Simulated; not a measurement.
# Timings for CuSn2: PBE, PBE0 and more

CuSn2 has 3 atoms, and is taken here with a charge of −1 and with spin multiplicity 1. A run at the PBE0-D4/def2-TZVPD level (160 basis functions) needed 3.2 s, on 4 threads of an Arm Neoverse V2, building on an earlier run. Every run below took under ten seconds.

Neighbour distances: Sn–Sn 2.71 Å, Cu–Sn 2.57 Å. Single points, computed with an electronic-structure code. Settings: def2-TZVPD (160 functions); no search from other starts; core potential; started from an earlier run. Hardware for each run: 4 threads of an Arm Neoverse V2.

| Method | Energy (hartree) | HOMO–LUMO gap (eV) | Wall time |
| --- | --- | --- | --- |
| PBE-D4 | −2069.01171 | 1.15 | 1.8 s |
| r²SCAN-D4 | −2069.38913 | 1.33 | 3.9 s |
| PBE0-D4 | −2069.00834 | 2.38 | 3.2 s |

No ratio to PBE-D4 is drawn for r²SCAN-D4 or PBE0-D4, because of a start from an earlier run. The highest filled level lies above zero in at least one run, where the extra charge is then held only by the finite basis.

The PBE0-D4 run was launched with `dft run in.yaml --threads 4 --pin off --events-out ev --progress --plain --max-ram 3916MiB`.

Each time is the wall time of a single run on a host shared with other jobs, which makes it rough. The times of the program are those of a development build of December 2026. The results hold for the settings shown, and need not be converged.
